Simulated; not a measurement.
# CrO2 at 9 levels of theory: results, times and hardware

CrO2 has 3 atoms, and is taken here with a charge of −1 and with spin multiplicity 6, which need not be its ground state. A run at the RPA@PBE/def2-TZVPD level (128 basis functions) took 4.7 s, on 2 threads of an Arm Neoverse V1, building on an earlier run. Every run below took under a minute.

Neighbour distances: Cr–O 1.74 Å. Single points, run with an electronic-structure code. Settings: unrestricted; no search from other starts. Each one ran with 2 threads of an Arm Neoverse V1.

| Method | Basis | Energy (hartree) | Correlation energy (hartree) | Wall time | Notes |
| --- | --- | --- | --- | --- | --- |
| PBE-D4 | def2-TZVPD (128 functions) | −1194.61150 | – | 3.0 s | started from an earlier run |
| r²SCAN-D4 | def2-TZVPD (128 functions) | −1194.88426 | – | 13 s | started from an earlier run |
| HF | STO-3G (28 functions) | −1179.82830 | – | 0.25 s |  |
| B3LYP-D4 | def2-TZVPD (128 functions) | −1194.99005 | – | 8.5 s | started from an earlier run |
| CAM-B3LYP-D4 | def2-TZVPD (128 functions) | −1194.95551 | – | 20 s | started from an earlier run |
| r²SCANh-D4 | def2-TZVPD (128 functions) | −1194.84783 | – | 17 s | started from an earlier run |
| B2PLYP | def2-TZVPD (128 functions) | −1194.66420 | – | 51 s | 7 frozen orbitals; started from an earlier run |
| MP2 | def2-TZVPD (128 functions) | −1193.84227 | −0.82766 | 3.6 s | 7 frozen orbitals; started from an earlier run |
| RPA@PBE | def2-TZVPD (128 functions) | −1194.29493 | −1.40868 | 4.7 s | 7 frozen orbitals; started from an earlier run |

No ratio to PBE-D4/def2-TZVPD is drawn for the higher levels, because of a start from an earlier run. The highest filled level lies above zero in at least one run, where the extra charge is then held only by the finite basis. ⟨S²⟩ of the unrestricted determinant reaches 9.10, against 8.75 for a pure spin state.

The RPA@PBE/def2-TZVPD run was launched with `dft run in.yaml --threads 2 --pin off --events-out ev --progress --plain --max-ram 4352MiB`.

Times are wall-clock times, each measured once on a host shared with other jobs, which makes it rough. The program was a development build of December 2026, and later builds may differ in speed. The results hold for the settings shown, and need not be converged.
